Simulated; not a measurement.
C4H8N2O at 2 levels of theory: results, times and hardware

C4H8N2O (SMILES CC(C)=NNC=O) has 15 atoms, and is taken here as neutral and with spin multiplicity 1. A run at the r²SCAN-D4/def2-SVP level (138 basis functions) took 1.6 s, on 4 threads of an Arm Neoverse V1.

Neighbour distances include: C–O 1.21 Å, N–N 1.38 Å, C–N 1.27 to 1.35 Å, C–C 1.49 Å. Single points, run with an electronic-structure code. Each one ran with 4 threads of an Arm Neoverse V1.

Method     Basis                     Energy (hartree)  Wall time  Notes
r²SCAN-D4  def2-SVP (138 functions)  −341.49451        1.6 s      no search from other starts
HF         STO-3G (43 functions)     −335.52313        0.18 s

No ratio is drawn from the two times, since the runs differ in settings.

The r²SCAN-D4/def2-SVP run was launched with:
    dft run input.yaml --threads 4 --pin off --max-ram 7830MiB --events-out events.jsonl --progress --plain --runs-dir runs

Each time is the wall time of a single run on a host shared with other jobs, which makes it rough. The program was a development build of December 2026, and later builds may differ in speed. Unless noted, its times include a search for a lower state from other starts. Results belong to these settings; their convergence is not shown here.
